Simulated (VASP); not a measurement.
# What PBE and r²SCAN cost for TbBi

The system is a crystal of composition TbBi. A run at the r²SCAN level (2 atoms, 9×9×9 k mesh) finished in 10 min in VASP, with 1 MPI rank on an Intel Xeon Platinum 8488C (Sapphire Rapids).

Cell: 2 atoms, space group Fm-3m, edges of 4.528 Å, angles of 60°, 32.82 Å³ per atom. Single points with populations, run with VASP 6.6.1. Settings: a 9×9×9 k mesh; spin-polarised.

| Method | Basis | Gap (eV) | Pressure (GPa) | Net moment (μB) | Wall time | Hardware | Notes |
| --- | --- | --- | --- | --- | --- | --- | --- |
| PBE | PAW (Bi_d, Tb), 600 eV | none | 0.1 | 5.89 | 9.5 min | 1 MPI rank, AMD EPYC 9R14 (Zen 4) | also fields on a grid |
| r²SCAN | PAW (Bi_d, Tb), 520 eV | none | −1.1 | 5.97 | 10 min | 1 MPI rank, Intel Xeon Platinum 8488C (Sapphire Rapids) |  |

No cost ratio is given, since the runs differ in hardware and settings. The time of r²SCAN includes a first step with PBE, which took 3.1 min.

Each step of the r²SCAN run was launched with `mpirun -np 1 vasp_std > vasp.out`.

Times are wall-clock times, each measured once on a shared host, where other jobs can slow it. Some runs may not have reached the lowest state. Results belong to these settings; their convergence is not shown here.
